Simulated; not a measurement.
# Timings for C3H7Mg: PBE0, CCSD(T) and more

C3H7Mg has 11 atoms, and is taken here with a charge of +1 and with spin multiplicity 1. A run at the CCSD(T)/def2-SVP level (95 basis functions) finished in 6.0 s, on 2 threads of an Arm Neoverse V2. Every run below took under ten seconds.

Neighbour distances: Mg–C 2.06 to 2.55 Å, C–C 1.35 Å, C–H 1.10 Å. Single points, run with an electronic-structure code. Hardware for each run: 2 threads of an Arm Neoverse V2.

| Method | Basis | Energy (hartree) | Correlation energy (hartree) | HOMO–LUMO gap (eV) | Wall time | Notes |
| --- | --- | --- | --- | --- | --- | --- |
| PBE0 | def2-TZVPD (209 functions) | −318.11810 | – | 4.65 | 5.1 s | also forces |
| MP2 | def2-TZVPP (223 functions) | −317.78396 | −0.70365 | – | 3.0 s | 4 frozen orbitals |
| CCSD(T) | def2-SVP (95 functions) | −317.39264 | −0.51871 | – | 6.0 s | 4 frozen orbitals |

No ratio to PBE0/def2-TZVPD is drawn for MP2/def2-TZVPP or CCSD(T)/def2-SVP, since the runs differ in settings.

The CCSD(T)/def2-SVP run was launched with `dft run input.yaml --threads 2 --pin off --max-ram 4350MiB --events-out events.jsonl --progress --plain --runs-dir runs`.

Each time is the wall time of a single run on a shared host, where other jobs can slow it. The times of the program are those of a development build of December 2026. Unless noted, its times include a search for a lower state from other starts. Results belong to these settings; their convergence is not shown here.
